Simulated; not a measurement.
How long does CCSD(T) take for LiAsH?

LiAsH has 3 atoms, and is taken here with a charge of +1 and with spin multiplicity 1. A run at the CCSD(T)/def2-QZVPP level (154 basis functions) needed 9.5 s, on 1 thread of an Arm Neoverse V2. Every run below took under five minutes.

Neighbour distances: Li–As 2.42 Å, As–H 1.54 Å. Single points, computed with an electronic-structure code. Settings: def2-QZVPP (154 functions). Hardware for each run: 1 thread of an Arm Neoverse V2.

Method   Energy (hartree)  Correlation energy (hartree)  Wall time  Notes
BLYP     −2243.80995       –                             21 s       unrestricted
PBE      −2243.39561       –                             19 s       unrestricted
B97M-V   −2243.36559       –                             58 s       unrestricted
r²SCAN   −2243.74447       –                             42 s       unrestricted
HF       −2242.04487       –                             13 s       unrestricted
B3LYP    −2243.80982       –                             25 s       unrestricted
PBE0     −2243.46529       –                             17 s       unrestricted
ωB97M-V  −2243.62048       –                             65 s       unrestricted
B2PLYP   −2243.33098       –                             20 s       15 frozen orbitals; unrestricted
CCSD(T)  −2242.16590       −0.14991                      9.5 s      15 frozen orbitals

No ratio to PBE is drawn for the higher levels, because of different settings or searches for a lower state. ⟨S²⟩ of the unrestricted determinant reaches 0.95, against 0.00 for a pure spin state.

The CCSD(T) run was launched with:
    dft run in.yaml --threads 1 --pin off --events-out ev --progress --plain --max-ram 2393MiB

Each time is the wall time of a single run on a host shared with other jobs, which makes it rough. The program was a development build of December 2026, and later builds may differ in speed. Unless noted, its times include a search for a lower state from other starts. Results belong to these settings; their convergence is not shown here.
